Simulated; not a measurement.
# The cost of calculations on C5H4BClO

C5H4BClO (SMILES O=CC1=C(Cl)BC=C1) has 12 atoms, and is taken here as neutral and with spin multiplicity 1. A run at the r²SCAN-D4/def2-SVP level (136 basis functions) finished in 9.1 s, on 2 threads of an Intel Xeon at 2.5 GHz (Skylake/Cascade Lake). Every run below took under ten seconds.

Neighbour distances include: C–Cl 1.70 Å, C–O 1.21 Å, C–C 1.34 to 1.49 Å, B–C 1.55 to 1.60 Å. Single points, computed with an electronic-structure code. Hardware for each run: 2 threads of an Intel Xeon at 2.5 GHz (Skylake/Cascade Lake).

| Method | Basis | Energy (hartree) | HOMO–LUMO gap (eV) | Wall time | Notes |
| --- | --- | --- | --- | --- | --- |
| r²SCAN-D4 | def2-SVP (136 functions) | −752.58252 | 1.60 | 9.1 s | no search from other starts |
| HF | STO-3G (48 functions) | −742.04676 | – | 2.1 s |  |

No cost ratio is given, since the runs differ in settings.

The r²SCAN-D4/def2-SVP run was launched with `dft run input.yaml --threads 2 --pin off --max-ram 5220MiB --events-out events.jsonl --progress --plain --runs-dir runs`.

Each time is the wall time of a single run on a host shared with other jobs, which makes it rough. The times of the program are those of a development build of December 2026. Unless noted, its times include a search for a lower state from other starts. The results hold for the settings shown, and need not be converged.
